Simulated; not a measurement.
# The cost of calculations on CH3F3MoOS

CH3F3MoOS (SMILES C[O][Mo]([F])([F])([F])=[S]) has 10 atoms, and is taken here as neutral and with spin multiplicity 1. A run at the CCSD(T)/def2-SVP level (134 basis functions) took 38 s, on 4 threads of an Arm Neoverse V2. Every run below took under a minute.

Neighbour distances include: Mo–S 2.08 Å, Mo–F 1.84 to 1.86 Å, Mo–O 1.83 Å, C–O 1.40 Å. Single points, computed with an electronic-structure code. Settings: core potential. Each run used 4 threads of an Arm Neoverse V2.

| Method | Basis | Energy (hartree) | Correlation energy (hartree) | HOMO–LUMO gap (eV) | Dipole (D) | Wall time | Notes |
| --- | --- | --- | --- | --- | --- | --- | --- |
| LDA | def2-TZVPP (295 functions) | −877.22672 | – | 2.85 | – | 1.9 s |  |
| revPBE-D4 | def2-TZVPP (295 functions) | −881.36472 | – | 2.91 | – | 3.1 s |  |
| B97M-V | def2-TZVPP (295 functions) | −881.25763 | – | 3.23 | – | 15 s |  |
| r²SCAN-D4 | def2-TZVPP (295 functions) | −881.32783 | – | 3.17 | 3.52 | 7.5 s | also forces |
| HSE06-D4 | def2-TZVPP (295 functions) | −880.87913 | – | 4.13 | – | 6.0 s |  |
| PBE0-D4 | def2-TZVPP (295 functions) | −880.90447 | – | 4.91 | – | 5.5 s |  |
| r²SCAN0-D4 | def2-TZVPP (295 functions) | −881.17308 | – | 5.11 | – | 9.0 s |  |
| B2PLYP | def2-TZVPP (295 functions) | −881.02689 | – | – | – | 11 s | 10 frozen orbitals |
| MP2 | def2-TZVPP (295 functions) | −880.11199 | −1.96016 | – | – | 8.0 s | 10 frozen orbitals |
| RPA@PBE | def2-TZVPP (295 functions) | −880.88655 | −2.86769 | – | – | 12 s | 10 frozen orbitals |
| CCSD(T) | def2-SVP (134 functions) | −878.96137 | −1.50309 | – | – | 38 s | 10 frozen orbitals |

At the same numerical settings on the same kind of machine, B2PLYP/def2-TZVPP took about 5.8 times as long as LDA/def2-TZVPP, MP2/def2-TZVPP about 4.2 times and RPA@PBE/def2-TZVPP about 6.3 times. No ratio to LDA/def2-TZVPP is drawn for r²SCAN-D4/def2-TZVPP or CCSD(T)/def2-SVP, since the runs differ in settings.

The CCSD(T)/def2-SVP run was launched with `dft run in.yaml --threads 4 --pin off --events-out ev --progress --plain --max-ram 11315MiB`.

Each time is the wall time of a single run on a shared host, where other jobs can slow it. The program was a development build of December 2026, and later builds may differ in speed. Unless noted, its times include a search for a lower state from other starts. The results hold for the settings shown, and need not be converged.
